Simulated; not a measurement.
# C4H4OSe at 2 levels of theory: results, times and hardware

C4H4OSe (SMILES O=C1C=C[Se]C1) has 10 atoms, and is taken here as neutral and with spin multiplicity 3, which need not be its ground state. A run at the PBE0/def2-SVPD level (176 basis functions) took 5.4 s, on 2 threads of an AMD EPYC 9R45 (Zen 5). Every run below took under ten seconds.

Neighbour distances: C–Se 1.89 to 1.97 Å, C–O 1.21 Å, C–C 1.35 to 1.54 Å, C–H 1.09 to 1.10 Å. Single point, computed with an electronic-structure code. Settings: def2-SVPD (176 functions); unrestricted. PBE0 took 5.4 s on 2 threads of an AMD EPYC 9R45 (Zen 5). Result: energy −2630.49145 hartree.

Another geometry was used too. Neighbour distances: C–Se 1.86 to 1.95 Å, C–O 1.21 Å, C–C 1.34 to 1.53 Å, C–H 1.08 to 1.09 Å. Single point, run with an electronic-structure code. Settings: def2-SVP (122 functions); unrestricted; no search from other starts. r²SCAN-D4 took 2.2 s on 2 threads of an AMD EPYC 9R45 (Zen 5). Result: energy −2630.89198 hartree.

The PBE0/def2-SVPD run was launched with `dft run input.yaml --threads 2 --pin off --max-ram 4350MiB --events-out events.jsonl --progress --plain --runs-dir runs`.

Each time is the wall time of a single run on a shared host, where other jobs can slow it. The program was a development build of December 2026, and later builds may differ in speed. Unless noted, its times include a search for a lower state from other starts. The results hold for the settings shown, and need not be converged.
